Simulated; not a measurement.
# How long does PBE0 take for CBCl2NO?

CBCl2NO has 6 atoms, and is taken here as neutral and with spin multiplicity 3, which need not be its ground state. A run at the PBE0-D4/def2-TZVP level (198 basis functions) took 7.0 s, on 4 threads of an Arm Neoverse V2. Every run below took under ten seconds.

Neighbour distances: B–Cl 1.76 Å, C–O 1.17 Å, C–N 1.20 Å, B–N 1.40 Å. Single points, computed with an electronic-structure code. Settings: def2-TZVP (198 functions); unrestricted; no search from other starts. Each run used 4 threads of an Arm Neoverse V2.
- PBE-D4 (started from an earlier run): 2.9 s; energy −1112.81311 hartree
- r²SCAN-D4 (started from an earlier run): 7.5 s; energy −1113.23466 hartree
- PBE0-D4: 7.0 s; energy −1112.86272 hartree

No ratio to PBE-D4 is drawn for r²SCAN-D4 or PBE0-D4, because of different settings or a start from an earlier run.

The PBE0-D4 run was launched with `dft run in.yaml --threads 4 --pin off --events-out ev --progress --plain --max-ram 3916MiB`.

Times are wall-clock times, each measured once on a host shared with other jobs, which makes it rough. The program was a development build of December 2026, and later builds may differ in speed. Results belong to these settings; their convergence is not shown here.
